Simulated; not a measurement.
# BaGe at 2 levels of theory: results, times and hardware

The system is a crystal of composition BaGe. A run at the r²SCAN level (8 atoms, 6×4×8 k mesh) took 35 s, on 1 thread of an AMD EPYC 9R45 (Zen 5). Every run below took under five minutes.

Cell: 8 atoms, space group Pbam, edges of 5.721, 11.323 and 3.905 Å, angles of 90°, 31.62 Å³ per atom. Single points with forces and stress, computed with an electronic-structure code. Settings: a 6×4×8 k mesh; no spin polarisation. Each run used 1 thread of an AMD EPYC 9R45 (Zen 5).
- PBE (plane waves to 420 eV with PAW; also bands on a path, DOS, Bader charges, populations and fields on a grid): 98 s; no gap, pressure 0.0 GPa, largest force 0.003 eV/Å
- r²SCAN (plane waves to 500 eV with PAW): 35 s; no gap, pressure −0.5 GPa, largest force 0.240 eV/Å

No cost ratio is given, since the runs differ in settings.

The r²SCAN run was launched with `dft run input.yaml --threads 1 --pin off --max-ram 2560MiB --backend cpu --events-out ev --progress --plain --runs-dir out`.

Times are wall-clock times, each measured once on a shared host, where other jobs can slow it. The program was a development build of December 2026, and later builds may differ in speed. The results hold for the settings shown, and need not be converged.
